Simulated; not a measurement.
How long does HSE06 take for SnGeO2?

The system is a crystal of composition SnGeO2. A run at the HSE06 level (8 atoms, 4×4×2 k mesh) needed 53 s, on one NVIDIA H100 GPU and 2 threads of an AMD EPYC 7R13 (Zen 3).

Cell: 8 atoms, space group P2_1/m, edges of 4.667, 3.972 and 6.737 Å, angles of 90°, 89.1° and 90°, 15.61 Å³ per atom. Single points with forces, stress and bands on a path, run with an electronic-structure code. Settings: no spin polarisation.

Method  Basis        k mesh  Gap (eV)  Pressure (GPa)  Largest force (eV/Å)  Wall time  Hardware
PBE     PAW, 420 eV  6×6×4   0.32      5.8             0.525                 12 s       2 threads, AMD EPYC 7R13 (Zen 3)
r²SCAN  PAW, 500 eV  6×6×4   0.53      1.2             0.031                 19 s       2 threads, AMD EPYC 7R13 (Zen 3)
HSE06   PAW, 420 eV  4×4×2   0.83      0.7             0.168                 53 s       1 × NVIDIA H100 + 2 threads, AMD EPYC 7R13 (Zen 3)
PBE0    PAW, 420 eV  4×4×2   1.48      0.7             0.179                 2.1 min    1 × NVIDIA H100 + 2 threads, AMD EPYC 7R13 (Zen 3)

No ratio to PBE is drawn for r²SCAN, HSE06 or PBE0, since the runs differ in hardware or settings.

Starting cell: 8 atoms, space group P2_1/m, edges of 4.635, 4.002 and 6.857 Å, angles of 90°, 88.9° and 90°, 15.90 Å³ per atom. Relaxation of cell and atoms, computed with an electronic-structure code. Settings: plane waves to 500 eV with PAW; a 6×6×4 k mesh; no spin polarisation. r²SCAN+rVV10 took 2.7 min on 2 threads of an AMD EPYC 7R13 (Zen 3). Result: relaxed volume 15.61 Å³/atom, gap 0.50 eV.

The r²SCAN+rVV10 run was launched with:
    dft run input.yaml --threads 2 --pin off --max-ram 29491MiB --backend cpu --events-out ev --progress --plain --runs-dir out

Times are wall-clock times, each measured once on a shared host, where other jobs can slow it. Other jobs may have used the GPU too. The program was a development build of December 2026, and later builds may differ in speed. Gaps are read on the k mesh, which can miss the band edges. The results hold for the settings shown, and need not be converged.
